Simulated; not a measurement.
# Ag2O: results and run times by method

Ag2O has 3 atoms, and is taken here as neutral and with spin multiplicity 3, which need not be its ground state. A run at the PBE0-D4/def2-TZVP level (111 basis functions) needed 4.5 s, on 4 threads of an Arm Neoverse V2. Every run below took under ten seconds.

Neighbour distances: Ag–O 2.05 Å. Single points, computed with an electronic-structure code. Settings: def2-TZVP (111 functions); unrestricted; no search from other starts; core potential. Hardware for each run: 4 threads of an Arm Neoverse V2.

| Method | Energy (hartree) | Wall time | Notes |
| --- | --- | --- | --- |
| PBE-D4 | −369.10114 | 2.9 s | started from an earlier run |
| r²SCAN-D4 | −369.20684 | 7.5 s | started from an earlier run |
| PBE0-D4 | −369.04706 | 4.5 s |  |

No ratio to PBE-D4 is drawn for r²SCAN-D4 or PBE0-D4, because of different settings or a start from an earlier run.

The PBE0-D4 run was launched with `dft run in.yaml --threads 4 --pin off --events-out ev --progress --plain --max-ram 3916MiB`.

Each time is the wall time of a single run on a shared host, where other jobs can slow it. The program was a development build of December 2026, and later builds may differ in speed. The results hold for the settings shown, and need not be converged.
